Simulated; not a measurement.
Timings for K2LuCuCl6: PBE, r²SCAN and more

The system is a crystal of composition K2LuCuCl6. A relaxation of cell and atoms at the r²SCAN level (10 atoms, 4×4×4 k mesh) took 15 s, on 8 threads of an Arm Neoverse V2. Every run below took under a minute.

Starting cell: 10 atoms, space group Fm-3m, edges of 7.271 Å, angles of 60°, 27.19 Å³ per atom. Relaxations of cell and atoms, run with an electronic-structure code. Settings: a 4×4×4 k mesh; no spin polarisation.

Method  Basis        Relaxed volume (Å³/atom)  Gap (eV)  Wall time  Hardware
PBE     PAW, 420 eV  27.03                     2.23      6.7 s      8 threads, Arm Neoverse V2
PBEsol  PAW, 420 eV  25.25                     2.42      12 s       8 threads, Arm Neoverse V1
r²SCAN  PAW, 500 eV  26.07                     2.94      15 s       8 threads, Arm Neoverse V2

No ratio to PBE is drawn for r²SCAN, since the runs differ in settings.

The r²SCAN run was launched with:
    dft run input.yaml --threads 8 --pin off --max-ram 16384MiB --backend cpu --events-out ev --progress --plain --runs-dir out

Times are wall-clock times, each measured once on a shared host, where other jobs can slow it. The program was a development build of December 2026, and later builds may differ in speed. Gaps are read on the k mesh, which can miss the band edges. Results belong to these settings; their convergence is not shown here.
